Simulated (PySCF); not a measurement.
# What PBE and B3LYP cost for C3H7NSSi

C3H7NSSi (SMILES C=NC=CS[SiH3]) has 13 atoms, and is taken here as neutral and with spin multiplicity 1. An NMR calculation at the B3LYP/pcSseg-1 level (151 basis functions) finished in 18 s in PySCF, on 1 thread of an Arm Neoverse V2. Every run below took under a minute.

Neighbour distances include: Si–S 2.18 Å, C–S 1.74 Å, C–N 1.27 to 1.38 Å, C–C 1.35 Å. NMR calculations, run with PySCF 2.14.0 (with in-house routines). Settings: pcSseg-1 (151 functions); density fitting.

| Method | Mean C shielding (ppm) | Mean H shielding (ppm) | HOMO–LUMO gap (eV) | Wall time | Hardware |
| --- | --- | --- | --- | --- | --- |
| OPBE | 49.4 | 25.20 | 2.92 | 22 s | 1 thread, Arm Neoverse V2 |
| PBE | 38.2 | 25.16 | 2.86 | 23 s | 1 thread, Arm Neoverse V2 |
| B3LYP | 34.4 | 25.46 | 4.30 | 18 s | 1 thread, Arm Neoverse V2 |
| PBE0 | 40.0 | 25.25 | 4.68 | 21 s | 1 thread, Arm Neoverse N1 |

At the same numerical settings on the same kind of machine, B3LYP took about 0.76 times as long as PBE. A ratio under one can come from fewer iterations or a quieter host. No ratio to PBE is drawn for PBE0, since the runs differ in hardware.

Each time is the wall time of a single run on a shared host, where other jobs can slow it. Results belong to these settings; their convergence is not shown here.
